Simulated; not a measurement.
# C2H4FZn: results and run times by method

C2H4FZn (SMILES C[CH][Zn][F]) has 8 atoms, and is taken here as neutral and with spin multiplicity 2. A run at the CCSD(T)/def2-SVP level (93 basis functions) took 28 s, on 2 threads of an Arm Neoverse V2. Every run below took under a minute.

Neighbour distances: Zn–F 1.76 Å, Zn–C 1.90 Å, C–C 1.49 Å, C–H 1.10 Å. Single points, computed with an electronic-structure code. Settings: unrestricted. Each one ran with 2 threads of an Arm Neoverse V2.
- PBE0 (def2-TZVPD, 201 functions; also forces): 8.1 s; energy −1957.46250 hartree, dipole 3.22 D
- MP2 (def2-TZVPP, 213 functions; 8 frozen orbitals): 5.4 s; energy −1956.77172 hartree, correlation energy −1.40921 hartree
- CCSD(T) (def2-SVP, 93 functions; 8 frozen orbitals): 28 s; energy −1955.74427 hartree, correlation energy −0.84259 hartree

No ratio to PBE0/def2-TZVPD is drawn for MP2/def2-TZVPP or CCSD(T)/def2-SVP, since the runs differ in settings.

Another geometry was used too. Neighbour distances: Zn–F 1.72 Å, Zn–C 1.94 Å, C–C 1.48 Å, C–H 1.08 to 1.10 Å. Single point, run with an electronic-structure code. Settings: def2-SVP (93 functions); unrestricted; no search from other starts. r²SCAN-D4 took 2.5 s on 2 threads of an Arm Neoverse V2. Result: energy −1957.31423 hartree.

The CCSD(T)/def2-SVP run was launched with `dft run input.yaml --threads 2 --pin off --max-ram 4350MiB --events-out events.jsonl --progress --plain --runs-dir runs`.

Times are wall-clock times, each measured once on a shared host, where other jobs can slow it. The program was a development build of December 2026, and later builds may differ in speed. Unless noted, its times include a search for a lower state from other starts. The results hold for the settings shown, and need not be converged.
